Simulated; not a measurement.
# What PBE and CCSDT(Q) cost for SiPNH

SiPNH has 4 atoms, and is taken here with a charge of +1 and with spin multiplicity 5, which need not be its ground state. A run at the CCSDT(Q)/cc-pVDZ level (55 basis functions) needed 2.6 min, on 1 thread of an Intel Xeon at 2.5 GHz. Every run below took under five minutes.

Neighbour distances: Si–P 2.15 Å, Si–N 1.68 Å, Si–H 1.49 Å. Single points, run with an electronic-structure code. Settings: unrestricted.

| Method | Basis | Energy (hartree) | Correlation energy (hartree) | Wall time | Hardware | Notes |
| --- | --- | --- | --- | --- | --- | --- |
| PBE | cc-pVDZ (55 functions) | −685.31981 | – | 10 s | 1 thread, Intel Xeon at 2.5 GHz |  |
| r²SCAN | cc-pVDZ (55 functions) | −685.61017 | – | 16 s | 1 thread, Intel Xeon at 2.5 GHz |  |
| HF | cc-pVDZ (55 functions) | −684.31364 | – | 16 s | 1 thread, Intel Xeon at 2.5 GHz |  |
| B3LYP | cc-pVDZ (55 functions) | −685.72598 | – | 9.5 s | 1 thread, Intel Xeon at 2.5 GHz |  |
| PBE0 | cc-pVDZ (55 functions) | −685.38004 | – | 10 s | 1 thread, Intel Xeon at 2.5 GHz |  |
| ωB97M-V | cc-pVDZ (55 functions) | −685.63661 | – | 31 s | 1 thread, Intel Xeon at 2.5 GHz |  |
| B2PLYP | cc-pVDZ (55 functions) | −685.38635 | – | 11 s | 1 thread, Intel Xeon at 2.5 GHz | 11 frozen orbitals |
| MP2 | cc-pVDZ (55 functions) | −685.84834 | −0.23484 | 5.5 s | 1 thread, Intel Xeon at 2.5 GHz | 11 frozen orbitals; scalar-relativistic |
| RPA@PBE | cc-pVDZ (55 functions) | −684.75515 | −0.48587 | 18 s | 1 thread, Intel Xeon at 2.5 GHz | 11 frozen orbitals |
| CCSD(T) | cc-pVDZ (55 functions) | −684.60592 | −0.29229 | 24 s | 1 thread, Intel Xeon at 2.5 GHz | 11 frozen orbitals |
| CCSD(T) | cc-pVTZ (112 functions) | −684.72489 | −0.36538 | 11 s | 1 × NVIDIA H100 + 2 threads, AMD EPYC 7R13 (Zen 3) | 11 frozen orbitals; also forces |
| CCSDT | STO-3G (24 functions) | −676.65522 | −0.08866 | 1.8 min | 1 thread, Intel Xeon at 2.5 GHz | no frozen orbitals; also forces |
| CCSDT(Q) | cc-pVDZ (55 functions) | −684.60851 | −0.29487 | 2.6 min | 1 thread, Intel Xeon at 2.5 GHz | 11 frozen orbitals |

No ratio to PBE/cc-pVDZ is drawn for the higher levels, because of different hardware or settings or searches for a lower state. CCSDT(Q)/cc-pVDZ lies 2.59 millihartree below CCSD(T)/cc-pVDZ. A busy host probably lengthened the runs of HF/cc-pVDZ and CCSD(T)/cc-pVTZ.

The CCSDT(Q)/cc-pVDZ run was launched with `dft run in.yaml --threads 1 --pin off --events-out ev --progress --plain --max-ram 2393MiB`.

Times are wall-clock times, each measured once on a shared host, where other jobs can slow it. Other jobs may have used the GPU too. The program was a development build of December 2026, and later builds may differ in speed. Unless noted, its times include a search for a lower state from other starts. Results belong to these settings; their convergence is not shown here.
